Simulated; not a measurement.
# C4H9N at 8 levels of theory: results, times and hardware

C4H9N (SMILES CC(C)=CN) has 14 atoms, and is taken here as neutral and with spin multiplicity 1. A run at the CCSD(T)/def2-TZVPP level (281 basis functions) took 3.7 min, on 4 threads of an Arm Neoverse V2. Every run below took under five minutes.

Neighbour distances: C–N 1.39 Å, C–C 1.34 to 1.50 Å, N–H 1.01 Å, C–H 1.09 to 1.10 Å. Single points, run with an electronic-structure code. Each run used 4 threads of an Arm Neoverse V2.

| Method | Basis | Energy (hartree) | Correlation energy (hartree) | HOMO–LUMO gap (eV) | Dipole (D) | Wall time | Notes |
| --- | --- | --- | --- | --- | --- | --- | --- |
| PBE-D4 | def2-TZVPP (281 functions) | −212.38392 | – | 4.65 | 1.23 | 2.6 s | also forces |
| r²SCAN-D4 | def2-TZVPP (281 functions) | −212.53339 | – | 5.19 | 1.22 | 4.4 s | also forces |
| B3LYP-D4 | def2-TZVPP (281 functions) | −212.68812 | – | 6.06 | 1.20 | 4.3 s | also forces |
| PBE0-D4 | def2-TZVPP (281 functions) | −212.41074 | – | 6.60 | – | 2.7 s |  |
| ωB97X-V | def2-TZVPP (281 functions) | −212.59779 | – | 10.74 | – | 7.0 s |  |
| B2PLYP | def2-TZVPP (281 functions) | −212.46667 | – | – | – | 5.5 s | 5 frozen orbitals |
| MP2 | def2-QZVPP (555 functions) | −212.18788 | −0.95370 | – | – | 27 s | 5 frozen orbitals |
| CCSD(T) | def2-TZVPP (281 functions) | −212.20393 | −0.97987 | – | – | 3.7 min | 5 frozen orbitals |

With matching settings and hardware, r²SCAN-D4/def2-TZVPP took about 1.7 times as long as PBE-D4/def2-TZVPP, and B3LYP-D4/def2-TZVPP about 1.6 times. No ratio to PBE-D4/def2-TZVPP is drawn for the other higher levels, since the runs differ in settings.

The CCSD(T)/def2-TZVPP run was launched with `dft run in.yaml --threads 4 --pin off --events-out ev --progress --plain --max-ram 10444MiB`.

Times are wall-clock times, each measured once on a host shared with other jobs, which makes it rough. The program was a development build of December 2026, and later builds may differ in speed. Unless noted, its times include a search for a lower state from other starts. The results hold for the settings shown, and need not be converged.
